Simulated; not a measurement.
# CH7BSn: results and run times by method

CH7BSn (SMILES B[CH2][SnH3]) has 10 atoms, and is taken here as neutral and with spin multiplicity 3, which need not be its ground state. A run at the PBE0/def2-TZVPD level (193 basis functions) finished in 54 s, on 2 threads of an AMD EPYC (Zen 3). Every run below took under a minute.

Neighbour distances include: Sn–C 2.26 Å, B–C 1.53 Å, Sn–H 1.73 Å, C–H 1.11 Å. Single point, run with an electronic-structure code. Settings: def2-TZVPD (193 functions); unrestricted; core potential. PBE0 took 54 s on 2 threads of an AMD EPYC (Zen 3). Result: energy −281.17068 hartree.

Another geometry was used too. Neighbour distances include: Sn–C 2.18 Å, B–C 1.54 Å, Sn–H 1.66 to 1.67 Å, C–H 1.09 Å. Single point, computed with an electronic-structure code. Settings: def2-SVP (89 functions); unrestricted; no search from other starts; core potential. r²SCAN-D4 took 8.4 s on 2 threads of an AMD EPYC (Zen 3). Result: energy −281.20408 hartree.

The PBE0/def2-TZVPD run was launched with `dft run input.yaml --threads 2 --pin off --max-ram 4350MiB --events-out events.jsonl --progress --plain --runs-dir runs`.

Times are wall-clock times, each measured once on a host shared with other jobs, which makes it rough. The times of the program are those of a development build of December 2026. Unless noted, its times include a search for a lower state from other starts. Results belong to these settings; their convergence is not shown here.
